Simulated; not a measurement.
# How long does r²SCAN take for Zr7SnO16?

The system is a periodic cell of composition Zr7SnO16. A relaxation of cell and atoms at the r²SCAN level (24 atoms, 4×6×6 k mesh) took 9.1 min, on 8 threads of an Intel Xeon 6975P-C (Granite Rapids).

Starting cell: 24 atoms, space group P1, edges of 10.249, 5.182 and 5.308 Å, angles of 90°, 99.6° and 90°, 11.58 Å³ per atom. Relaxations of cell and atoms, run with an electronic-structure code. Settings: no spin polarisation.

| Method | Basis | k mesh | Relaxed volume (Å³/atom) | Gap (eV) | Wall time | Hardware |
| --- | --- | --- | --- | --- | --- | --- |
| PBE | PAW (an earlier set), 420 eV | 2×4×4 | 12.06 | 3.22 | 69 s | 8 threads, Intel Xeon Platinum 8488C (Sapphire Rapids) |
| PBEsol | PAW (an earlier set), 420 eV | 4×6×6 | 11.70 | 3.19 | 10 min | 8 threads, Intel Xeon Platinum 8488C (Sapphire Rapids) |
| r²SCAN | PAW (an earlier set), 500 eV | 4×6×6 | 11.85 | 3.95 | 9.1 min | 8 threads, Intel Xeon 6975P-C (Granite Rapids) |

No ratio to PBE is drawn for r²SCAN, since the runs differ in hardware and settings.

The r²SCAN run was launched with `dft run input.yaml --threads 8 --pin off --max-ram 24576MiB --backend cpu --events-out ev --progress --plain --runs-dir out`.

Each time is the wall time of a single run on a shared host, where other jobs can slow it. The program was a development build of December 2026, and later builds may differ in speed. Gaps are read on the k mesh, which can miss the band edges. Results belong to these settings; their convergence is not shown here.
